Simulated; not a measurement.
# C5H4Cl2O2: results and run times by method

C5H4Cl2O2 (SMILES O=C(O)C1CC1=C(Cl)Cl) has 13 atoms, and is taken here as neutral and with spin multiplicity 1. A run at the r²SCAN-D4/def2-SVP level (154 basis functions) finished in 2.5 s, on 4 threads of an Arm Neoverse V2.

Neighbour distances include: C–Cl 1.73 Å, C–O 1.20 to 1.34 Å, C–C 1.31 to 1.52 Å, O–H 0.97 Å. Single points, computed with an electronic-structure code. Hardware for each run: 4 threads of an Arm Neoverse V2.
- r²SCAN-D4 (def2-SVP, 154 functions; no search from other starts): 2.5 s; energy −1262.95681 hartree
- HF (STO-3G, 57 functions): 0.24 s; energy −1246.08823 hartree

No ratio is drawn from the two times, since the runs differ in settings.

The r²SCAN-D4/def2-SVP run was launched with `dft run input.yaml --threads 4 --pin off --max-ram 7830MiB --events-out events.jsonl --progress --plain --runs-dir runs`.

Each time is the wall time of a single run on a host shared with other jobs, which makes it rough. The program was a development build of December 2026, and later builds may differ in speed. Unless noted, its times include a search for a lower state from other starts. Results belong to these settings; their convergence is not shown here.
